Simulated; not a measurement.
# What PBE and PBE0 cost for NiN2H4

NiN2H4 has 7 atoms, and is taken here with a charge of +1 and with spin multiplicity 2. A run at the PBE0-D4/def2-TZVP level (131 basis functions) needed 5.5 s, on 4 threads of an Arm Neoverse V2. Every run below took under ten seconds.

Neighbour distances: Ni–N 1.79 Å, N–H 1.01 Å. Single points, computed with an electronic-structure code. Settings: def2-TZVP (131 functions); unrestricted; no search from other starts. Each run used 4 threads of an Arm Neoverse V2.

| Method | Energy (hartree) | Wall time | Notes |
| --- | --- | --- | --- |
| PBE-D4 | −1619.65138 | 1.7 s | started from an earlier run |
| r²SCAN-D4 | −1619.93967 | 7.5 s | started from an earlier run |
| PBE0-D4 | −1619.63273 | 5.5 s |  |

No ratio to PBE-D4 is drawn for r²SCAN-D4 or PBE0-D4, because of different settings or a start from an earlier run. ⟨S²⟩ of the unrestricted determinant reaches 1.51, against 0.75 for a pure spin state.

The PBE0-D4 run was launched with `dft run in.yaml --threads 4 --pin off --events-out ev --progress --plain --max-ram 3916MiB`.

Times are wall-clock times, each measured once on a host shared with other jobs, which makes it rough. The program was a development build of December 2026, and later builds may differ in speed. Results belong to these settings; their convergence is not shown here.
